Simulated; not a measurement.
# Timings for CH6NPSi: PBE, B3LYP and more

CH6NPSi has 10 atoms, and is taken here as neutral and with spin multiplicity 1. A geometry optimisation at the B3LYP/def2-SVP level (94 basis functions) finished in 3.2 min, on 1 thread of an Intel Xeon at 2.5 GHz (Skylake/Cascade Lake). Every run below took under five minutes.

Neighbour distances at the start include: P–N 1.66 Å, Si–N 1.67 Å, C–N 1.42 Å, P–H 1.38 to 1.48 Å. Geometry optimisations, computed with an electronic-structure code.

| Method | Basis | Energy (hartree) | Dipole (D) | Wall time | Hardware | Notes |
| --- | --- | --- | --- | --- | --- | --- |
| PBE-D4 | def2-SVP (94 functions) | −726.56812 | 1.35 | 27 s | 2 threads, Arm Neoverse V1 |  |
| B3LYP | def2-SVP (94 functions) | −727.03331 | 1.27 | 3.2 min | 1 thread, Intel Xeon at 2.5 GHz (Skylake/Cascade Lake) |  |
| PBE0 | STO-3G (34 functions) | −718.49978 | 1.67 | 25 s | 1 thread, Intel Xeon Platinum 8259CL (Cascade Lake) | no search from other starts |

No ratio to PBE-D4/def2-SVP is drawn for B3LYP/def2-SVP or PBE0/STO-3G, since the runs differ in hardware and settings.

The B3LYP/def2-SVP run was launched with `dft run input.yaml --threads 1 --pin off --max-ram 2048MiB --backend cpu --events-out ev --progress --plain --runs-dir out`.

Each time is the wall time of a single run on a shared host, where other jobs can slow it. The times of the program are those of a development build of December 2026. Unless noted, its times include a search for a lower state from other starts. Results belong to these settings; their convergence is not shown here.
